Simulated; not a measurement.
# What HF and r²SCAN cost for C3H3N

C3H3N (SMILES N=c1cc1) has 7 atoms, and is taken here as neutral and with spin multiplicity 1. A run at the r²SCAN-D4/def2-SVP level (71 basis functions) finished in 3.9 s, on 1 thread of an AMD EPYC (Zen 3).

Neighbour distances: C–N 1.24 Å, C–C 1.34 to 1.45 Å, N–H 1.02 Å, C–H 1.07 Å. Single points, computed with an electronic-structure code. Each run used 1 thread of an AMD EPYC (Zen 3).
- r²SCAN-D4 (def2-SVP, 71 functions; no search from other starts): 3.9 s; energy −170.52709 hartree
- HF (STO-3G, 23 functions): 0.45 s; energy −167.51426 hartree

No cost ratio is given, since the runs differ in settings.

The r²SCAN-D4/def2-SVP run was launched with `dft run input.yaml --threads 1 --pin off --max-ram 2610MiB --events-out events.jsonl --progress --plain --runs-dir runs`.

Each time is the wall time of a single run on a host shared with other jobs, which makes it rough. The times of the program are those of a development build of December 2026. Unless noted, its times include a search for a lower state from other starts. Results belong to these settings; their convergence is not shown here.
